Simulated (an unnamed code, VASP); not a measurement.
How long does HSE06 take for C84H46?

The system is a wire of composition C84H46. A run at the HSE06 level (130 atoms, 1×1×2 k mesh) took 60 s in the unnamed code, on one NVIDIA GB200 GPU and 8 threads of an Arm Neoverse V2.

Cell: 130 atoms, edges of 21.000, 21.000 and 6.155 Å, angles of 90°. Single point with forces, populations and analysis of states, run with the unnamed code. Settings: plane waves to 420 eV with PAW; a 1×1×2 k mesh; no spin polarisation. HSE06 took 60 s on one NVIDIA GB200 GPU and 8 threads of an Arm Neoverse V2. Result: gap 3.75 eV, largest force 0.464 eV/Å.

The cell is the same as above. Single point with forces and stress, run with VASP 6.6.1. Settings: plane waves to 520 eV with PAW (C, H); a 1×1×3 k mesh; no spin polarisation; PBEsol. Result: gap 2.99 eV, largest force 0.039 eV/Å.

A busy host probably lengthened the run of PBEsol.

The HSE06 run was launched with:
    dft run in.yaml --threads 8 --pin off --max-ram 118750MiB --runs-dir r --events-out ev --progress --plain --backend cuda --devices 0, --max-vram 170GiB

Each time is the wall time of a single run on a shared host, where other jobs can slow it. Other jobs may have used the GPU too. The unnamed code was a development build of December 2026, and later builds may differ in speed. Gaps lie between the cell's highest filled and lowest empty level on the k mesh. Results belong to these settings; their convergence is not shown here.
